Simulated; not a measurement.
# Timings for Si22H28: PBE, B2PLYP and more

Si22H28 has 50 atoms, and is taken here with a charge of +1 and with spin multiplicity 2. A run at the B2PLYP/def2-SVP level (536 basis functions) finished in 32 s, on one NVIDIA H100 GPU and 2 threads of an AMD EPYC 7R13 (Zen 3), building on an earlier run.

Neighbour distances: Si–Si 2.35 to 2.36 Å, Si–H 1.51 Å. Single points, run with an electronic-structure code. Settings: def2-SVP (536 functions); unrestricted; no search from other starts; density fitting. Each one ran with one NVIDIA H100 GPU and 2 threads of an AMD EPYC 7R13 (Zen 3).
- PBE-D4 (started from an earlier run): 13 s; energy −6380.53505 hartree
- PBE0-D4: 34 s; energy −6381.16891 hartree
- B2PLYP (110 frozen orbitals; started from an earlier run): 32 s; energy −6380.78657 hartree

No ratio to PBE-D4 is drawn for PBE0-D4 or B2PLYP, because of different settings or a start from an earlier run.

The B2PLYP run was launched with `dft run in.yaml --threads 2 --pin off --events-out ev --progress --plain --max-ram 32768MiB --backend cuda --devices 0, --max-vram 18GiB`.

Times are wall-clock times, each measured once on a shared host, where other jobs can slow it. Other jobs may have used the GPU too. The times of the program are those of a development build of December 2026. Results belong to these settings; their convergence is not shown here.
